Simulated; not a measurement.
# C3H6O2SeSi at 3 levels of theory: results, times and hardware

C3H6O2SeSi (SMILES C[SiH]1OC(=O)C[Se]1) has 13 atoms, and is taken here as neutral and with spin multiplicity 1. A run at the CCSD(T)/def2-SVP level (150 basis functions) finished in 44 s, on 4 threads of an Arm Neoverse V1. Every run below took under a minute.

Neighbour distances include: Si–Se 2.29 Å, C–Se 1.99 Å, Si–O 1.70 Å, Si–C 1.86 Å. Single points, computed with an electronic-structure code. Each one ran with 4 threads of an Arm Neoverse V1.
- MP2 (def2-TZVPP, 329 functions; 19 frozen orbitals): 11 s; energy −2957.15774 hartree, correlation energy −1.33937 hartree
- CCSD(T) (def2-SVP, 150 functions; 19 frozen orbitals): 44 s; energy −2956.26476 hartree, correlation energy −1.16866 hartree

No ratio is drawn from the two times, since the runs differ in settings.

Another geometry was used too. Neighbour distances include: Si–Se 2.28 Å, C–Se 1.96 Å, Si–O 1.65 Å, Si–C 1.89 Å. Single point, run with an electronic-structure code. Settings: def2-SVP (150 functions); no search from other starts. r²SCAN-D4 took 2.6 s on 4 threads of an Arm Neoverse V1. Result: energy −2958.75561 hartree.

The CCSD(T)/def2-SVP run was launched with `dft run input.yaml --threads 4 --pin off --max-ram 7830MiB --events-out events.jsonl --progress --plain --runs-dir runs`.

Times are wall-clock times, each measured once on a shared host, where other jobs can slow it. The times of the program are those of a development build of December 2026. Unless noted, its times include a search for a lower state from other starts. Results belong to these settings; their convergence is not shown here.
